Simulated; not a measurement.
# How long does CCSD(T) take for C6H6?

C6H6 (SMILES C#CC1C=C1C) has 12 atoms, and is taken here as neutral and with spin multiplicity 1. A run at the CCSD(T)/def2-TZVPP level (270 basis functions) took 3.2 min, on 4 threads of an Arm Neoverse V1. Every run below took under five minutes.

Neighbour distances: C–C 1.20 to 1.51 Å, C–H 1.06 to 1.09 Å. Single points, run with an electronic-structure code. Hardware for each run: 4 threads of an Arm Neoverse V1.

| Method | Basis | Energy (hartree) | Correlation energy (hartree) | HOMO–LUMO gap (eV) | Dipole (D) | Wall time | Notes |
| --- | --- | --- | --- | --- | --- | --- | --- |
| PBE-D4 | def2-TZVPP (270 functions) | −231.87427 | – | 4.94 | 1.72 | 2.5 s | also forces |
| r²SCAN-D4 | def2-TZVPP (270 functions) | −232.03253 | – | 5.38 | 1.77 | 4.6 s | also forces |
| PBE0-D4 | def2-TZVPP (270 functions) | −231.89499 | – | 7.14 | – | 2.8 s |  |
| ωB97M-V | def2-TZVPP (270 functions) | −232.07383 | – | 11.43 | 1.68 | 11 s | also forces |
| ωB97X-V | def2-TZVPP (270 functions) | −232.10581 | – | 11.69 | – | 7.5 s |  |
| B2PLYP | def2-TZVPP (270 functions) | −231.96520 | – | – | – | 6.0 s | 6 frozen orbitals |
| MP2 | def2-QZVPP (522 functions) | −231.64460 | −1.00465 | – | – | 30 s | 6 frozen orbitals |
| CCSD(T) | def2-TZVPP (270 functions) | −231.65503 | −1.02479 | – | – | 3.2 min | 6 frozen orbitals |

With matching settings and hardware, r²SCAN-D4/def2-TZVPP took about 1.8 times as long as PBE-D4/def2-TZVPP, and ωB97M-V/def2-TZVPP about 4.4 times. No ratio to PBE-D4/def2-TZVPP is drawn for the other higher levels, since the runs differ in settings.

The CCSD(T)/def2-TZVPP run was launched with `dft run in.yaml --threads 4 --pin off --events-out ev --progress --plain --max-ram 10444MiB`.

Each time is the wall time of a single run on a host shared with other jobs, which makes it rough. The times of the program are those of a development build of December 2026. Unless noted, its times include a search for a lower state from other starts. Results belong to these settings; their convergence is not shown here.
